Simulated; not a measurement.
# Si4Te4 at 3 levels of theory: results, times and hardware

Si4Te4 has 8 atoms, and is taken here as neutral and with spin multiplicity 3, which need not be its ground state. A run at the PBE0-D4/def2-SVP level (176 basis functions) needed 28 s, on 4 threads of an Arm Neoverse V2. Every run below took under a minute.

Neighbour distances: Si–Te 2.48 to 2.94 Å, Si–Si 2.42 Å. Single points, run with an electronic-structure code. Settings: def2-SVP (176 functions); unrestricted; no search from other starts; core potential. Hardware for each run: 4 threads of an Arm Neoverse V2.
- PBE-D4 (started from an earlier run): 12 s; energy −2229.22533 hartree
- r²SCAN-D4 (started from an earlier run): 35 s; energy −2230.10403 hartree
- PBE0-D4: 28 s; energy −2229.37147 hartree

No ratio to PBE-D4 is drawn for r²SCAN-D4 or PBE0-D4, because of different settings or a start from an earlier run.

The PBE0-D4 run was launched with `dft run in.yaml --threads 4 --pin off --events-out ev --progress --plain --max-ram 4787MiB`.

Each time is the wall time of a single run on a host shared with other jobs, which makes it rough. The times of the program are those of a development build of December 2026. The results hold for the settings shown, and need not be converged.
